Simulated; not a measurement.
# How long does MP2 take for Zr4B4?

Zr4B4 has 8 atoms, and is taken here as neutral and with spin multiplicity 3, which need not be its ground state. A run at the MP2/def2-TZVP level (284 basis functions) needed 42 s, on 4 threads of an Arm Neoverse V2, building on an earlier run. Every run below took under five minutes.

Neighbour distances: Zr–Zr 2.66 to 4.34 Å, Zr–B 2.14 to 2.59 Å, B–B 1.63 to 1.69 Å. Single points, computed with an electronic-structure code. Settings: unrestricted; no search from other starts. Hardware for each run: 4 threads of an Arm Neoverse V2.

| Method | Basis | Energy (hartree) | Correlation energy (hartree) | Wall time | Notes |
| --- | --- | --- | --- | --- | --- |
| PBE-D4 | def2-TZVP (284 functions) | −287.42596 | – | 19 s | core potential; started from an earlier run |
| r²SCAN-D4 | def2-TZVP (284 functions) | −287.50244 | – | 1.8 min | core potential; started from an earlier run |
| HF | STO-3G (128 functions) | −14110.05542 | – | 21 s |  |
| CAM-B3LYP-D4 | def2-TZVP (284 functions) | −287.10223 | – | 2.2 min | core potential; started from an earlier run |
| PBE0-D4 | def2-TZVP (284 functions) | −287.28685 | – | 1.7 min | core potential; started from an earlier run |
| r²SCAN0-D4 | def2-TZVP (284 functions) | −287.31238 | – | 3.2 min | core potential; started from an earlier run |
| MP2 | def2-TZVP (284 functions) | −286.28199 | −1.76348 | 42 s | 4 frozen orbitals; core potential; started from an earlier run |

No ratio to PBE-D4/def2-TZVP is drawn for the higher levels, because of a start from an earlier run. ⟨S²⟩ of the unrestricted determinant reaches 4.55, against 2.00 for a pure spin state.

The MP2/def2-TZVP run was launched with `dft run in.yaml --threads 4 --pin off --events-out ev --progress --plain --max-ram 4787MiB`.

Times are wall-clock times, each measured once on a host shared with other jobs, which makes it rough. The times of the program are those of a development build of December 2026. Results belong to these settings; their convergence is not shown here.
